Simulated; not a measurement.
# The cost of calculations on WSe2

The system is a crystal of composition WSe2. A relaxation of cell and atoms at the r²SCAN+rVV10 level (6 atoms, 6×6×6 k mesh) finished in 4.7 min, on 2 threads of an Intel Xeon at 2.7 GHz. Every run below took under five minutes.

Starting cell: 6 atoms, space group Ibam, edges of 6.958 Å, angles of 135.3°, 68.6° and 130.9°, 29.33 Å³ per atom. Relaxation of cell and atoms, computed with an electronic-structure code. Settings: plane waves to 500 eV with PAW; a 6×6×6 k mesh; no spin polarisation. r²SCAN+rVV10 took 4.7 min on 2 threads of an Intel Xeon at 2.7 GHz. Result: relaxed volume 29.35 Å³/atom, gap 0.04 eV.

Starting cell: 6 atoms, space group P1, edges of 6.902, 6.927 and 6.946 Å, angles of 134.8°, 69.1° and 130.9°, 29.07 Å³ per atom. Relaxation of cell and atoms, computed with an electronic-structure code. Settings: plane waves to 420 eV with PAW; a 4×4×4 k mesh; no spin polarisation. PBEsol took 99 s on 2 threads of an Intel Xeon at 2.7 GHz. Result: relaxed volume 29.44 Å³/atom, no gap.

The r²SCAN+rVV10 run was launched with `dft run input.yaml --threads 2 --pin off --max-ram 2211MiB --backend cpu --events-out ev --progress --plain --runs-dir out`.

Times are wall-clock times, each measured once on a host shared with other jobs, which makes it rough. The program was a development build of December 2026, and later builds may differ in speed. Gaps are read on the k mesh, which can miss the band edges. The results hold for the settings shown, and need not be converged.
